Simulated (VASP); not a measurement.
What revPBE and r²SCAN cost for Be3Rh

The system is a crystal of composition Be3Rh. A run at the r²SCAN level (8 atoms, 5×5×5 k mesh) finished in 45 s in VASP, with 1 MPI rank on an Intel Xeon 6975P-C (Granite Rapids). Every run below took under a minute.

Cell: 8 atoms, space group Pm-3n, edges of 4.255 Å, angles of 90°, 9.63 Å³ per atom. Single points with fields on a grid, run with VASP 6.6.1. Settings: plane waves to 520 eV with PAW (Be, Rh_pv); no spin polarisation. Each one ran with 1 MPI rank on an Intel Xeon 6975P-C (Granite Rapids).

Method  k mesh  Gap (eV)  Pressure (GPa)  Wall time
revPBE  6×6×6   none      5.7             22 s
r²SCAN  5×5×5   none      1.8             45 s

No cost ratio is given, since the runs differ in settings. The time of r²SCAN includes a first step with PBE, which took 13 s.

Each step of the r²SCAN run was launched with:
    mpirun -np 1 vasp_std > vasp.out

Each time is the wall time of a single run on a shared host, where other jobs can slow it. Results belong to these settings; their convergence is not shown here.
